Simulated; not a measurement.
What r²SCAN and CCSD(T) cost for CH7B2O

CH7B2O (SMILES B[OH+]BC) has 11 atoms, and is taken here with a charge of +1 and with spin multiplicity 1. A run at the CCSD(T)/def2-SVP level (91 basis functions) took 5.1 s, on 1 thread of an Arm Neoverse V2. Every run below took under ten seconds.

Neighbour distances include: B–O 1.44 to 1.49 Å, B–C 1.52 Å, O–H 0.98 Å, C–H 1.10 to 1.11 Å. Single points, computed with an electronic-structure code. Hardware for each run: 1 thread of an Arm Neoverse V2.

Method   Basis                       Energy (hartree)  Correlation energy (hartree)  HOMO–LUMO gap (eV)  Wall time  Notes
PBE0     def2-TZVPD (214 functions)  −166.84956        –                             8.14                7.8 s      also forces
MP2      def2-TZVPP (222 functions)  −166.64076        −0.60341                      –                   4.5 s      4 frozen orbitals
CCSD(T)  def2-SVP (91 functions)     −166.39502        −0.54999                      –                   5.1 s      4 frozen orbitals

No ratio to PBE0/def2-TZVPD is drawn for MP2/def2-TZVPP or CCSD(T)/def2-SVP, since the runs differ in settings.

Another geometry was used too. Neighbour distances include: B–O 1.38 to 1.42 Å, B–C 1.54 Å, O–H 0.97 Å, C–H 1.09 Å. Single point, computed with an electronic-structure code. Settings: def2-SVP (91 functions); no search from other starts. r²SCAN-D4 took 1.9 s on 1 thread of an Arm Neoverse V2. Result: energy −166.75915 hartree.

The CCSD(T)/def2-SVP run was launched with:
    dft run input.yaml --threads 1 --pin off --max-ram 2610MiB --events-out events.jsonl --progress --plain --runs-dir runs

Times are wall-clock times, each measured once on a shared host, where other jobs can slow it. The program was a development build of December 2026, and later builds may differ in speed. Unless noted, its times include a search for a lower state from other starts. Results belong to these settings; their convergence is not shown here.
